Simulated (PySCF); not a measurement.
# GdH4O2: results and run times by method

GdH4O2 has 7 atoms, and is taken here with a charge of +2 and with spin multiplicity 1. A run at the r²SCAN level (79 basis functions) took 4.7 s in PySCF, on 2 threads of an Arm Neoverse V1, building on an earlier run. Every run below took under ten seconds.

Neighbour distances: Gd–O 2.46 Å, O–H 0.97 Å. Single points with forces, run with PySCF 2.14.0. Settings: Gd lcecp-0-SVP with ECP54, O def2-SVP, H def2-SVP (79 functions); density fitting; 8 f electrons in the core, outside the multiplicity; started from an earlier run. Each run used 2 threads of an Arm Neoverse V1.
- M06-L: 4.7 s; energy −182.13295 hartree, HOMO–LUMO gap 7.09 eV
- r²SCAN: 4.7 s; energy −182.06778 hartree, HOMO–LUMO gap 7.28 eV

No cost ratio is given, because of a start from an earlier run.

The r²SCAN run was launched with `OMP_NUM_THREADS=2 python run.py`.

Each time is the wall time of a single run on a host shared with other jobs, which makes it rough. Results belong to these settings; their convergence is not shown here.
